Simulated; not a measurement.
Timings for CH6GeS: PBE, CCSD(T) and more

CH6GeS has 9 atoms, and is taken here as neutral and with spin multiplicity 1. A run at the CCSD(T)/def2-TZVPP level (205 basis functions) took 34 s, on 2 threads of an AMD EPYC 9R45 (Zen 5), building on an earlier run.

Neighbour distances: Ge–S 2.24 Å, C–S 1.84 Å, Ge–H 1.55 to 1.56 Å, C–H 1.11 Å. Single points, run with an electronic-structure code. Settings: no search from other starts; started from an earlier run. Each one ran with 2 threads of an AMD EPYC 9R45 (Zen 5).

Method     Basis                       Energy (hartree)  Correlation energy (hartree)  HOMO–LUMO gap (eV)  Wall time  Notes
LDA        def2-TZVP (152 functions)   −2511.99853       –                             4.52                0.50 s
PBE-D4     def2-TZVP (152 functions)   −2516.40011       –                             4.68                0.75 s
B97M-V     def2-TZVP (152 functions)   −2516.45894       –                             5.27                2.9 s
r²SCAN-D4  def2-TZVP (152 functions)   −2516.88336       –                             5.22                1.6 s
HF         def2-TZVP (152 functions)   −2514.29571       –                             12.79               0.60 s
B3LYP-D4   def2-TZVP (152 functions)   −2517.02758       –                             6.29                1.1 s
HSE06-D4   def2-TZVP (152 functions)   −2516.48739       –                             6.01                1.2 s
ωB97M-V    def2-TZVP (152 functions)   −2516.76802       –                             10.79               3.2 s
B2PLYP     def2-TZVP (152 functions)   −2516.39921       –                             –                   1.8 s      15 frozen orbitals
MP2        def2-TZVP (152 functions)   −2514.89582       −0.60008                      –                   0.95 s     15 frozen orbitals
RPA@PBE    def2-TZVP (152 functions)   −2515.25543       −1.01209                      –                   1.4 s      15 frozen orbitals
CCSD(T)    def2-TZVPP (205 functions)  −2514.98591       −0.68857                      –                   34 s       15 frozen orbitals

No ratio to PBE-D4/def2-TZVP is drawn for the higher levels, because of different settings or a start from an earlier run.

The CCSD(T)/def2-TZVPP run was launched with:
    dft run in.yaml --threads 2 --pin off --events-out ev --progress --plain --max-ram 4352MiB

Times are wall-clock times, each measured once on a host shared with other jobs, which makes it rough. The program was a development build of December 2026, and later builds may differ in speed. Results belong to these settings; their convergence is not shown here.
